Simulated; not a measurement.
# Timings for Rb3Bi: PBE, HSE06 and more

The system is a crystal of composition Rb3Bi. A run at the HSE06 level (4 atoms, 4×4×4 k mesh) finished in 2.3 min, on 2 threads of an Arm Neoverse V1. Every run below took under five minutes.

Cell: 4 atoms, space group Fm-3m, edges of 6.356 Å, angles of 60°, 45.39 Å³ per atom. Single points with forces and stress, run with an electronic-structure code. Settings: no spin polarisation. Each one ran with 2 threads of an Arm Neoverse V1.

| Method | Basis | k mesh | Gap (eV) | Pressure (GPa) | Wall time | Notes |
| --- | --- | --- | --- | --- | --- | --- |
| PBE | PAW, 420 eV | 6×6×6 | 0.09 | 0.6 | 5.5 s | also bands on a path |
| r²SCAN | PAW, 500 eV | 4×4×4 | 0.56 | 0.0 | 3.7 s |  |
| HSE06 | PAW, 420 eV | 4×4×4 | 0.56 | 0.2 | 2.3 min | also bands on a path |
| PBE0 | PAW, 420 eV | 4×4×4 | 1.11 | 0.2 | 2.3 min | also bands on a path |

No ratio to PBE is drawn for r²SCAN, HSE06 or PBE0, since the runs differ in settings.

The starting cell is the same as above. Relaxation of cell and atoms, computed with an electronic-structure code. Further output: fields on a grid. Settings: plane waves to 420 eV with PAW; a 4×4×4 k mesh; no spin polarisation. HSE06 took 2.9 min on 2 threads of an Arm Neoverse V1. Result: relaxed volume 46.16 Å³/atom, gap 0.52 eV.

Starting cell: 4 atoms, space group Fm-3m, edges of 6.473 Å, angles of 60°, 47.94 Å³ per atom. Relaxations of cell and atoms, run with an electronic-structure code. Further output: fields on a grid. Settings: a 4×4×4 k mesh; no spin polarisation. Hardware for each run: 2 threads of an Arm Neoverse V1.

| Method | Basis | Relaxed volume (Å³/atom) | Gap (eV) | Wall time |
| --- | --- | --- | --- | --- |
| PBEsol | PAW, 420 eV | 44.22 | 0.08 | 6.4 s |
| r²SCAN | PAW, 500 eV | 45.39 | 0.56 | 15 s |

No ratio is drawn from the two times, since the runs differ in settings.

The HSE06 (single point) run was launched with `dft run input.yaml --threads 2 --pin off --max-ram 2211MiB --backend cpu --events-out ev --progress --plain --runs-dir out`.

Each time is the wall time of a single run on a host shared with other jobs, which makes it rough. The times of the program are those of a development build of December 2026. Gaps are read on the k mesh, which can miss the band edges. Results belong to these settings; their convergence is not shown here.
